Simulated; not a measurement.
Timings for Ba8SrZr7O24: PBEsol and HSE06

The system is a supercell of composition Ba8SrZr7O24 with a charge of −1 per cell. A relaxation of the atoms at the HSE06 level (40 atoms, 1×1×1 shifted k mesh) took 56 s, on one NVIDIA GB200 GPU and 8 threads of an Arm Neoverse V2.

Starting cell: 40 atoms, edges of 8.362 Å, angles of 90°, 14.62 Å³ per atom. Relaxation of the atoms, run with an electronic-structure code. Further output: populations and analysis of states. Settings: plane waves to 420 eV with PAW; a 1×1×1 shifted k mesh; spin-polarised; symmetry off. HSE06 took 56 s on one NVIDIA GB200 GPU and 8 threads of an Arm Neoverse V2. Result: gap 0.64 eV, net moment 1.00 μB.

At one k point in this cell, the results of HSE06 may be off.

Starting cell: 40 atoms, edges of 8.362 Å, angles of 90°, 14.62 Å³ per atom. Its atoms' positions may differ from those above. Relaxation of the atoms, computed with an electronic-structure code. Further output: populations. Settings: plane waves to 420 eV with PAW; a 1×1×1 shifted k mesh; spin-polarised; symmetry off. PBEsol took 16 s on one NVIDIA GB200 GPU and 8 threads of an Arm Neoverse V2. Result: gap 0.07 eV, net moment 1.00 μB.

The HSE06 run was launched with:
    dft run in.yaml --threads 8 --pin off --max-ram 118750MiB --runs-dir r --events-out ev --progress --plain --backend cuda --devices 0, --max-vram 170GiB

Times are wall-clock times, each measured once on a shared host, where other jobs can slow it. Other jobs may have used the GPU too. The times of the program are those of a development build of December 2026. With spin, its times can include a search for a lower state. Gaps lie between the cell's highest filled and lowest empty level on the k mesh. The 1×1×1 mesh is coarse, and a denser one would cost more. Some runs may not have reached the lowest state. Results belong to these settings; their convergence is not shown here.
